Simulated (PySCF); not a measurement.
# Timings for C4H3FN2Se: KT3 and PBE0

C4H3FN2Se (SMILES Fc1nccc([SeH])n1) has 11 atoms, and is taken here as neutral and with spin multiplicity 1. A run at the PBE0/def2-SVP level (145 basis functions) finished in 10 s in PySCF, on 1 thread of an Intel Xeon Platinum 8488C (Sapphire Rapids). Every run below took under a minute.

Neighbour distances include: C–Se 1.88 Å, C–F 1.32 Å, C–N 1.31 to 1.33 Å, C–C 1.38 to 1.40 Å. Single point, computed with PySCF 2.14.0 (with in-house routines). Settings: def2-SVP (145 functions); density fitting; continuum solvent, acetonitrile. PBE0 took 10 s on 1 thread of an Intel Xeon Platinum 8488C (Sapphire Rapids). Result: energy −2763.89534 hartree, HOMO–LUMO gap 5.60 eV, dipole 5.76 D.

The geometry is the same as above. NMR calculation with field gradients, computed with PySCF 2.14.0 (with in-house routines). Settings: pcSseg-1 (175 functions); density fitting; continuum solvent, acetonitrile. KT3 took 26 s on 1 thread of an Intel Xeon Platinum 8488C (Sapphire Rapids). Result: mean C shielding 34.2 ppm, mean H shielding 24.99 ppm, HOMO–LUMO gap 3.76 eV.

Times are wall-clock times, each measured once on a shared host, where other jobs can slow it. Results belong to these settings; their convergence is not shown here.
